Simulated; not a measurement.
# What PBE and RPA@PBE cost for CuNH3

CuNH3 has 5 atoms, and is taken here with a charge of +1 and with spin multiplicity 5, which need not be its ground state. A run at the RPA@PBE/def2-SVP level (60 basis functions) needed 2.4 min, on 1 thread of an AMD EPYC 7R13 (Zen 3). Every run below took under five minutes.

Neighbour distances: Cu–N 2.02 Å, N–H 1.02 Å. Single points, computed with an electronic-structure code. Settings: def2-SVP (60 functions); unrestricted. Each run used 1 thread of an AMD EPYC 7R13 (Zen 3).

| Method | Energy (hartree) | Correlation energy (hartree) | Wall time | Notes |
| --- | --- | --- | --- | --- |
| PBE | −1695.76619 | – | 69 s |  |
| r²SCAN | −1696.06663 | – | 3.1 min | also forces |
| HF | −1694.28989 | – | 43 s |  |
| B3LYP | −1696.14034 | – | 65 s |  |
| BHLYP | −1696.02339 | – | 2.3 min |  |
| PBE0 | −1695.79423 | – | 75 s | also forces |
| B2PLYP | −1695.69576 | – | 2.4 min | 10 frozen orbitals |
| RPA@PBE | −1694.86082 | −0.60328 | 2.4 min | 10 frozen orbitals |

No ratio to PBE is drawn for the higher levels, because of different settings or searches for a lower state.

The RPA@PBE run was launched with `dft run in.yaml --threads 1 --pin off --events-out ev --progress --plain --max-ram 4096MiB --backend cpu`.

Times are wall-clock times, each measured once on a shared host, where other jobs can slow it. The program was a development build of December 2026, and later builds may differ in speed. Unless noted, its times include a search for a lower state from other starts. The results hold for the settings shown, and need not be converged.
